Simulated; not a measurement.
# How long does HSE06 take for Ca13Mg3O16?

The system is a periodic cell of composition Ca13Mg3O16. A run at the HSE06 level (128 atoms, 1×1×1 k mesh) took 48 s, on one NVIDIA GB200 GPU and 8 threads of an Arm Neoverse V2.

Cell: 128 atoms, space group P1, edges of 13.238 Å, angles of 60°, 12.82 Å³ per atom. Single point with forces, populations and analysis of states, computed with an electronic-structure code. Settings: plane waves to 420 eV with PAW; a 1×1×1 k mesh; no spin polarisation. HSE06 took 48 s on one NVIDIA GB200 GPU and 8 threads of an Arm Neoverse V2. Result: gap 5.57 eV, largest force 0.125 eV/Å.

Starting cell: 128 atoms, space group P1, edges of 13.188 Å, angles of 60°, 12.67 Å³ per atom. Relaxation of the atoms and part of the cell, computed with an electronic-structure code. Further output: populations. Settings: plane waves to 420 eV with PAW; a 1×1×1 shifted k mesh; no spin polarisation. PBEsol took 11 s on one NVIDIA GB200 GPU and 8 threads of an Arm Neoverse V2. Result: relaxed volume 12.82 Å³/atom, gap 4.39 eV.

The HSE06 run was launched with `dft run in.yaml --threads 8 --pin off --max-ram 118750MiB --runs-dir r --events-out ev --progress --plain --backend cuda --devices 0, --max-vram 170GiB`.

Times are wall-clock times, each measured once on a host shared with other jobs, which makes it rough. Other jobs may have used the GPU too. The times of the program are those of a development build of December 2026. Gaps are read on the k mesh, which can miss the band edges. The results hold for the settings shown, and need not be converged.
